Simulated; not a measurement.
# Ca3La2Ge2S2 at 2 levels of theory: results, times and hardware

The system is a crystal of composition Ca3La2Ge2S2. A run at the r²SCAN level (9 atoms, 6×6×4 k mesh) took 42 s, on 1 thread of an Intel Xeon Gold 6455B (Sapphire Rapids). Every run below took under five minutes.

Starting cell: 9 atoms, space group P-6m2, edges of 5.605, 5.605 and 8.947 Å, angles of 90°, 90° and 120°, 27.05 Å³ per atom. Relaxation of cell and atoms, run with an electronic-structure code. Settings: plane waves to 420 eV with PAW; a 3×3×2 k mesh; no spin polarisation. PBE took 73 s on 1 thread of an Intel Xeon Gold 6455B (Sapphire Rapids). Result: relaxed volume 29.97 Å³/atom, no gap.

Another cell: 9 atoms, space group P-6m2, edges of 5.143, 5.143 and 11.735 Å, angles of 90°, 90° and 120°, 29.87 Å³ per atom. Single point with forces and stress, run with an electronic-structure code. Settings: plane waves to 500 eV with PAW; a 6×6×4 k mesh; no spin polarisation. r²SCAN took 42 s on 1 thread of an Intel Xeon Gold 6455B (Sapphire Rapids). Result: no gap, pressure −0.4 GPa, largest force 0.115 eV/Å.

The r²SCAN run was launched with `dft run input.yaml --threads 1 --pin off --max-ram 2560MiB --backend cpu --events-out ev --progress --plain --runs-dir out`.

Times are wall-clock times, each measured once on a shared host, where other jobs can slow it. The program was a development build of December 2026, and later builds may differ in speed. Results belong to these settings; their convergence is not shown here.
